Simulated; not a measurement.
# The cost of calculations on InSiNH4Cl

InSiNH4Cl (SMILES N[SiH2][In+][Cl]) has 8 atoms, and is taken here with a charge of +1 and with spin multiplicity 1. A run at the r²SCAN-D4/def2-SVP level (96 basis functions) finished in 6.6 s, on 1 thread of an AMD EPYC (Zen 3). Every run below took under ten seconds.

Neighbour distances include: In–Cl 2.34 Å, In–Si 3.09 Å, Si–N 1.69 Å, Si–H 1.46 Å. Single points, run with an electronic-structure code. Each one ran with 1 thread of an AMD EPYC (Zen 3).
- r²SCAN-D4 (def2-SVP, 96 functions; no search from other starts; core potential): 6.6 s; energy −996.51223 hartree, HOMO–LUMO gap 3.72 eV
- HF (STO-3G, 54 functions): 2.2 s; energy −6479.06328 hartree

No cost ratio is given, since the runs differ in settings.

The r²SCAN-D4/def2-SVP run was launched with `dft run input.yaml --threads 1 --pin off --max-ram 2610MiB --events-out events.jsonl --progress --plain --runs-dir runs`.

Each time is the wall time of a single run on a shared host, where other jobs can slow it. The program was a development build of December 2026, and later builds may differ in speed. Unless noted, its times include a search for a lower state from other starts. The results hold for the settings shown, and need not be converged.
